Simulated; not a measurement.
How long does CCSD(T) take for Ga4H4Se4?

Ga4H4Se4 has 12 atoms, and is taken here as neutral and with spin multiplicity 1. A run at the CCSD(T)/def2-SVP level (276 basis functions) needed 22 s, on one NVIDIA H100 GPU and 2 threads of an AMD EPYC 7R13 (Zen 3), building on an earlier run.

Neighbour distances: Ga–Se 2.50 to 2.51 Å, Ga–H 1.57 Å. Single points, run with an electronic-structure code. Settings: no search from other starts.

Method        Basis                      Energy (hartree)  Correlation energy (hartree)  HOMO–LUMO gap (eV)  Wall time  Hardware                                            Notes
PBE-D4        def2-SVP (276 functions)   −17303.69252      –                             4.21                4.5 s      1 × NVIDIA H100 + 2 threads, AMD EPYC 7R13 (Zen 3)  started from an earlier run
r²SCAN-D4     def2-TZVP (408 functions)  −17308.36826      –                             4.59                6.5 s      1 × NVIDIA H100 + 2 threads, AMD EPYC 7R13 (Zen 3)  density fitting; started from an earlier run
HF            def2-TZVP (408 functions)  −17295.08185      –                             11.24               3.3 s      1 × NVIDIA H100 + 2 threads, AMD EPYC 7R13 (Zen 3)  density fitting; started from an earlier run
B3LYP-D3(BJ)  6-31G (224 functions)      −17305.92146      –                             –                   33 s       2 threads, AMD EPYC 7R13 (Zen 3)                    also forces
PBE0-D4       def2-SVP (276 functions)   −17304.16602      –                             6.04                6.0 s      1 × NVIDIA H100 + 2 threads, AMD EPYC 7R13 (Zen 3)  started from an earlier run
MP2           def2-TZVP (408 functions)  −17297.07177      −1.98947                      –                   9.0 s      1 × NVIDIA H100 + 2 threads, AMD EPYC 7R13 (Zen 3)  72 frozen orbitals; started from an earlier run
RPA@PBE       def2-TZVP (408 functions)  −17297.83961      −2.95818                      –                   9.5 s      1 × NVIDIA H100 + 2 threads, AMD EPYC 7R13 (Zen 3)  72 frozen orbitals; started from an earlier run
CCSD(T)       def2-SVP (276 functions)   −17294.72654      −1.82958                      –                   22 s       1 × NVIDIA H100 + 2 threads, AMD EPYC 7R13 (Zen 3)  72 frozen orbitals; started from an earlier run

No ratio to PBE-D4/def2-SVP is drawn for the higher levels, because of different hardware or settings or a start from an earlier run.

The CCSD(T)/def2-SVP run was launched with:
    dft run in.yaml --threads 2 --pin off --events-out ev --progress --plain --max-ram 32768MiB --backend cuda --devices 0, --max-vram 18GiB

Times are wall-clock times, each measured once on a shared host, where other jobs can slow it. Other jobs may have used the GPU too. The program was a development build of December 2026, and later builds may differ in speed. The results hold for the settings shown, and need not be converged.
